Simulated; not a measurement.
The cost of calculations on Ga32N31

The system is a supercell of composition Ga32N31. A run at the HSE06 level (63 atoms, 1×1×1 shifted k mesh) finished in 26 s, on one NVIDIA GB200 GPU and 8 threads of an Arm Neoverse V2.

Cell: 63 atoms, edges of 8.996 Å, angles of 90°, 11.56 Å³ per atom. Single point with forces, populations and analysis of states, computed with an electronic-structure code. Settings: plane waves to 420 eV with PAW; a 1×1×1 shifted k mesh; spin-polarised; symmetry off. HSE06 took 26 s on one NVIDIA GB200 GPU and 8 threads of an Arm Neoverse V2. Result: gap 1.02 eV, largest force 0.146 eV/Å, net moment 1.00 μB.

Starting cell: 63 atoms, edges of 8.996 Å, angles of 90°, 11.56 Å³ per atom. Its atoms' positions may differ from those above. Relaxation of the atoms, computed with an electronic-structure code. Further output: populations. Settings: plane waves to 420 eV with PAW; a 1×1×1 shifted k mesh; spin-polarised; symmetry off. PBEsol took 8.8 s on one NVIDIA GB300 GPU and 8 threads of an Arm Neoverse V2. Result: gap 0.29 eV, net moment 1.00 μB.

The HSE06 run was launched with:
    dft run in.yaml --threads 8 --pin off --max-ram 118750MiB --runs-dir r --events-out ev --progress --plain --backend cuda --devices 0, --max-vram 170GiB

Times are wall-clock times, each measured once on a host shared with other jobs, which makes it rough. Other jobs may have used the GPU too. The program was a development build of December 2026, and later builds may differ in speed. With spin, its times can include a search for a lower state. Gaps lie between the cell's highest filled and lowest empty level on the k mesh. The 1×1×1 mesh is coarse, and a denser one would cost more. Results belong to these settings; their convergence is not shown here.
